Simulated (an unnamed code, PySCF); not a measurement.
# What CCSD(T) cost for C4H7FO

C4H7FO (SMILES C=C(CF)OC) has 13 atoms, and is taken here as neutral and with spin multiplicity 1. A run at the CCSD(T)/def2-TZVPP level (284 basis functions) finished in 11 min in the unnamed code, on 4 threads of an Arm Neoverse N1.

Neighbour distances: C–F 1.39 Å, C–O 1.36 to 1.41 Å, C–C 1.33 to 1.49 Å, C–H 1.08 to 1.10 Å. Single points, run with the unnamed code. Each run used 4 threads of an Arm Neoverse N1.

| Method | Basis | Energy (hartree) | Correlation energy (hartree) | HOMO–LUMO gap (eV) | Dipole (D) | Wall time | Notes |
| --- | --- | --- | --- | --- | --- | --- | --- |
| LDA | def2-TZVPP (284 functions) | −329.15874 | – | 4.54 | – | 2.4 s |  |
| revPBE-D4 | def2-TZVPP (284 functions) | −331.71847 | – | 4.66 | – | 3.8 s |  |
| B97M-V | def2-TZVPP (284 functions) | −331.73927 | – | 5.19 | – | 18 s |  |
| r²SCAN-D4 | def2-TZVPP (284 functions) | −331.62171 | – | 5.08 | 1.00 | 9.0 s | also forces |
| HF | def2-TZVP (228 functions) | −329.93494 | – | – | – | 1.6 s |  |
| HSE06-D4 | def2-TZVPP (284 functions) | −331.41635 | – | 6.07 | – | 6.0 s |  |
| PBE0-D4 | def2-TZVPP (284 functions) | −331.43360 | – | 6.86 | – | 5.5 s |  |
| r²SCANh-D4 | def2-TZVPP (284 functions) | −331.60460 | – | 5.91 | – | 9.5 s |  |
| B2PLYP | def2-TZVPP (284 functions) | −331.54729 | – | – | – | 12 s | 6 frozen orbitals |
| MP2 | def2-QZVPP (552 functions) | −331.18723 | −1.23483 | – | – | 55 s | 6 frozen orbitals |
| RPA@PBE | def2-TZVPP (284 functions) | −331.70385 | −1.83381 | – | – | 12 s | 6 frozen orbitals |
| CCSD(T) | def2-TZVPP (284 functions) | −331.17117 | −1.23370 | – | – | 11 min | 6 frozen orbitals |

At the same numerical settings on the same kind of machine, B2PLYP/def2-TZVPP took about 4.9 times as long as LDA/def2-TZVPP, RPA@PBE/def2-TZVPP about 5.1 times and CCSD(T)/def2-TZVPP about 270 times. No ratio to LDA/def2-TZVPP is drawn for r²SCAN-D4/def2-TZVPP or MP2/def2-QZVPP, since the runs differ in settings.

Another geometry was used too. Neighbour distances: C–F 1.36 Å, C–O 1.35 to 1.40 Å, C–C 1.34 to 1.50 Å, C–H 1.09 to 1.10 Å. NMR calculations, run with PySCF 2.14.0 (with in-house routines). Settings: pcSseg-1 (137 functions); density fitting. Each one ran with 1 thread of an Arm Neoverse V1.

| Method | Mean C shielding (ppm) | Mean H shielding (ppm) | HOMO–LUMO gap (eV) |
| --- | --- | --- | --- |
| PBE | 84.2 | 27.08 | 5.39 |
| B3LYP | 82.4 | 27.30 | 7.15 |

The CCSD(T)/def2-TZVPP run was launched with `dft run in.yaml --threads 4 --pin off --events-out ev --progress --plain --max-ram 10444MiB`.

Times are wall-clock times, each measured once on a shared host, where other jobs can slow it. The times of the unnamed code are those of a development build of December 2026. Unless noted, its times include a search for a lower state from other starts. The results hold for the settings shown, and need not be converged.
